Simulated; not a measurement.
# What HF and r²SCAN cost for AlSiNH4Br

AlSiNH4Br (SMILES [Br][AlH-]1[NH2+][SiH]1) has 8 atoms, and is taken here as neutral and with spin multiplicity 2. A run at the r²SCAN-D4/def2-SVP level (102 basis functions) needed 3.9 s, on 2 threads of an Arm Neoverse V1.

Neighbour distances include: Al–Br 2.26 Å, Al–Si 2.40 Å, Si–N 2.09 Å, Al–N 1.93 Å. Single points, computed with an electronic-structure code. Settings: unrestricted. Each one ran with 2 threads of an Arm Neoverse V1.

| Method | Basis | Energy (hartree) | Wall time | Notes |
| --- | --- | --- | --- | --- |
| r²SCAN-D4 | def2-SVP (102 functions) | −3162.67086 | 3.9 s | no search from other starts |
| HF | STO-3G (45 functions) | −3125.39862 | 0.32 s |  |

No ratio is drawn from the two times, since the runs differ in settings.

The r²SCAN-D4/def2-SVP run was launched with `dft run input.yaml --threads 2 --pin off --max-ram 4350MiB --events-out events.jsonl --progress --plain --runs-dir runs`.

Each time is the wall time of a single run on a host shared with other jobs, which makes it rough. The times of the program are those of a development build of December 2026. Unless noted, its times include a search for a lower state from other starts. Results belong to these settings; their convergence is not shown here.
